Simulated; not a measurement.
Cu36O: results and run times by method

The system is a slab of composition Cu36O. A run at the r²SCAN level (37 atoms, 4×4×1 k mesh) took 94 s, on 8 threads of an Intel Xeon Platinum 8259CL (Cascade Lake). Every run below took under five minutes.

Cell: 37 atoms, edges of 7.669, 7.669 and 23.261 Å, angles of 90°, 90° and 60°. Single points with forces, computed with an electronic-structure code. Settings: a 4×4×1 k mesh; no spin polarisation. Hardware for each run: 8 threads of an Intel Xeon Platinum 8259CL (Cascade Lake).

Method      Basis        Gap (eV)  Largest force (eV/Å)  Wall time
LDA         PAW, 420 eV  none      1.095                 43 s
PBE-D3(BJ)  PAW, 420 eV  none      0.192                 38 s
r²SCAN      PAW, 500 eV  none      0.526                 94 s

No ratio to PBE-D3(BJ) is drawn for r²SCAN, since the runs differ in settings.

The r²SCAN run was launched with:
    dft run input.yaml --threads 8 --pin off --max-ram 22528MiB --backend cpu --events-out ev --progress --plain --runs-dir out

Each time is the wall time of a single run on a host shared with other jobs, which makes it rough. The times of the program are those of a development build of December 2026. Results belong to these settings; their convergence is not shown here.
